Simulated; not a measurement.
# CuAlSO: results and run times by method

CuAlSO has 4 atoms, and is taken here as neutral and with spin multiplicity 3, which need not be its ground state. A run at the CCSD(T)/def2-TZVP level (150 basis functions) finished in 4.8 min, on 1 thread of an Arm Neoverse V1. Every run below took under five minutes.

Neighbour distances include: Cu–S 2.23 Å, Cu–Al 2.59 Å, Cu–O 1.74 Å, Al–S 2.28 Å. Single points, run with an electronic-structure code. Settings: unrestricted. Each run used 1 thread of an Arm Neoverse V1.

| Method | Basis | Energy (hartree) | Wall time | Notes |
| --- | --- | --- | --- | --- |
| r²SCAN-D4 | def2-SVP (81 functions) | −2355.82111 | 7.5 s | no search from other starts |
| HF | STO-3G (41 functions) | −2326.62467 | 11 s |  |

No ratio is drawn from the two times, since the runs differ in settings. ⟨S²⟩ of the unrestricted determinant reaches 2.85, against 2.00 for a pure spin state.

Another geometry was used too. Neighbour distances include: Cu–S 2.19 Å, Cu–Al 2.59 Å, Cu–O 1.84 Å, Al–S 2.22 Å. Single point, run with an electronic-structure code. Settings: def2-TZVP (150 functions); unrestricted. CCSD(T) (16 frozen orbitals) took 4.8 min on 1 thread of an Arm Neoverse V1. Result: energy −2354.43651 hartree, correlation energy −1.06887 hartree.

The T1 diagnostic reaches 0.065, so coupled cluster is less dependable here than usual.

The CCSD(T)/def2-TZVP run was launched with `dft run input.yaml --threads 1 --pin off --max-ram 2610MiB --events-out events.jsonl --progress --plain --runs-dir runs`.

Each time is the wall time of a single run on a shared host, where other jobs can slow it. The program was a development build of December 2026, and later builds may differ in speed. Unless noted, its times include a search for a lower state from other starts. The results hold for the settings shown, and need not be converged.
